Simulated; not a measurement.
# What PBE and CCSD(T) cost for ZnNH3S

ZnNH3S has 6 atoms, and is taken here with a charge of +1 and with spin multiplicity 2. A run at the CCSD(T)/def2-TZVPP level (179 basis functions) finished in 1.7 min, on 4 threads of an Arm Neoverse V2. Every run below took under five minutes.

Neighbour distances: Zn–S 2.16 Å, Zn–N 1.81 Å, S–H 1.34 Å, N–H 1.01 Å. Single points, run with an electronic-structure code. Settings: unrestricted. Each one ran with 4 threads of an Arm Neoverse V2.

| Method | Basis | Energy (hartree) | Correlation energy (hartree) | Wall time | Notes |
| --- | --- | --- | --- | --- | --- |
| PBE-D4 | def2-TZVPP (179 functions) | −2233.39872 | – | 4.6 s |  |
| r²SCAN-D4 | def2-TZVPP (179 functions) | −2233.82664 | – | 12 s |  |
| B3LYP-D4 | def2-TZVPP (179 functions) | −2233.96713 | – | 7.5 s |  |
| PBE0-D4 | def2-TZVPP (179 functions) | −2233.43966 | – | 7.0 s |  |
| ωB97M-V | def2-TZVPP (179 functions) | −2233.73547 | – | 37 s |  |
| B2PLYP | def2-TZVPP (179 functions) | −2233.43185 | – | 12 s | 15 frozen orbitals |
| MP2 | def2-QZVPP (317 functions) | −2232.28475 | −0.90883 | 34 s | 15 frozen orbitals |
| CCSD(T) | def2-TZVPP (179 functions) | −2232.17997 | −0.86018 | 1.7 min | 15 frozen orbitals |

No ratio to PBE-D4/def2-TZVPP is drawn for the higher levels, because of different settings or searches for a lower state.

The CCSD(T)/def2-TZVPP run was launched with `dft run in.yaml --threads 4 --pin off --events-out ev --progress --plain --max-ram 10444MiB`.

Times are wall-clock times, each measured once on a shared host, where other jobs can slow it. The times of the program are those of a development build of December 2026. Unless noted, its times include a search for a lower state from other starts. The results hold for the settings shown, and need not be converged.
